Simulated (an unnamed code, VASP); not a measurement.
# What PBE cost for HfS2

The system is a slab of composition HfS2.

Cell: 3 atoms, edges of 3.649, 3.649 and 30.430 Å, angles of 90°, 90° and 120°. Single points with forces and stress, run with the unnamed code. Settings: no spin polarisation.

| Method | Basis | k mesh | Gap (eV) | Largest force (eV/Å) | Wall time | Hardware | Notes |
| --- | --- | --- | --- | --- | --- | --- | --- |
| PBE | PAW, 420 eV | 6×6×1 | 1.34 | 0.181 | 1.4 s | 4 threads, Arm Neoverse V1 |  |
| r²SCAN | PAW, 500 eV | 12×12×1 | 1.69 | 0.001 | 17 s | 2 threads, Arm Neoverse V1 | also bands on a path |
| HSE06 | PAW, 420 eV | 6×6×1 | 2.19 | 0.016 | 70 s | 4 threads, Arm Neoverse V1 |  |
| HSE06 | PAW, 420 eV | 6×6×1 | 2.19 | 0.016 | 42 s | 1 × NVIDIA H100 + 2 threads, AMD EPYC 7R13 (Zen 3) | also bands on a path |

On like hardware and at like settings, HSE06 (CPU) took about 51 times as long as PBE. No ratio to PBE is drawn for r²SCAN or HSE06 (GPU), since the runs differ in hardware and settings. The gap is 0.85 eV wider with HSE06 (CPU) than with PBE.

Another structure of this composition: 3 atoms, edges of 3.640, 3.640 and 18.763 Å, angles of 90°, 90° and 120°. Single points, run with VASP 6.6.1. Settings: a 6×6×1 k mesh; no spin polarisation.

| Method | Basis | Gap (eV) | Largest force (eV/Å) | Hardware | Notes |
| --- | --- | --- | --- | --- | --- |
| PBE | PAW (Hf_pv, S), 520 eV | 1.27 | 0.076 | 1 MPI rank, Intel Xeon | also forces and stress |
| G₀W₀@PBE | PAW (Hf_sv_GW, S_GW), 500 eV | 2.60 | – | 1 MPI rank, AMD EPYC (Zen 5) | 72 bands; screening to 60 eV; PRECFOCK = Fast |

The 2.60 eV of G₀W₀@PBE is a quasiparticle gap; its starting point has 1.26 eV.

Another structure of this composition, at the start: 3 atoms, edges of 3.542, 3.542 and 30.924 Å, angles of 90°, 90° and 120°. Relaxations of the atoms and part of the cell, run with the unnamed code. Settings: a 12×12×1 k mesh; no spin polarisation. Each one ran with one NVIDIA H100 GPU and 2 threads of an AMD EPYC 7R13 (Zen 3).

| Method | Basis | Gap (eV) | Wall time | Notes |
| --- | --- | --- | --- | --- |
| PBEsol | PAW, 420 eV | 1.00 | 12 s | also fields on a grid |
| r²SCAN | PAW, 500 eV | 1.41 | 8.8 s |  |

No cost ratio is given, since the runs differ in settings.

Another structure of this composition, at the start: 3 atoms, edges of 3.537, 3.537 and 30.924 Å, angles of 90°, 90° and 120°. Relaxation of the atoms and part of the cell, computed with the unnamed code. Settings: plane waves to 420 eV with PAW; a 6×6×1 k mesh; no spin polarisation. HSE06 took 63 s on one NVIDIA H100 GPU and 2 threads of an AMD EPYC 7R13 (Zen 3). Result: gap 1.96 eV.

Each step of the G₀W₀@PBE run was launched with `mpirun -np 1 vasp_std > vasp.out`.

Each time is the wall time of a single run on a shared host, where other jobs can slow it. Other jobs may have used the GPU too. The unnamed code was a development build of December 2026, and later builds may differ in speed. Gaps lie between the cell's highest filled and lowest empty level on the k mesh. Results belong to these settings; their convergence is not shown here.
